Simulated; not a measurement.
# Timings for GaAsH3F3: PBE0 and B2PLYP

GaAsH3F3 has 8 atoms, and is taken here with a charge of −1 and with spin multiplicity 2. A run at the B2PLYP/pcseg-2 level (218 basis functions) finished in 37 s, on 4 threads of an Arm Neoverse V2.

Neighbour distances: Ga–As 2.58 Å, Ga–F 1.75 Å, As–H 1.50 Å. Single point, computed with an electronic-structure code. Settings: def2-TZVPD (255 functions); unrestricted; no search from other starts. PBE0 took 14 s on 2 threads of an Arm Neoverse V2. Result: energy −4461.51632 hartree.

Another geometry was used too. Neighbour distances: Ga–As 2.48 Å, Ga–F 1.68 Å, As–H 1.44 Å. The geometry need not be a minimum. Single point, run with an electronic-structure code. Settings: pcseg-2 (218 functions); unrestricted. B2PLYP (21 frozen orbitals) took 37 s on 4 threads of an Arm Neoverse V2. Result: energy −4461.39981 hartree.

The B2PLYP/pcseg-2 run was launched with `dft run in.yaml --threads 4 --pin off --events-out ev --progress --plain --max-ram 10444MiB`.

Times are wall-clock times, each measured once on a host shared with other jobs, which makes it rough. The program was a development build of December 2026, and later builds may differ in speed. Unless noted, its times include a search for a lower state from other starts. The results hold for the settings shown, and need not be converged.
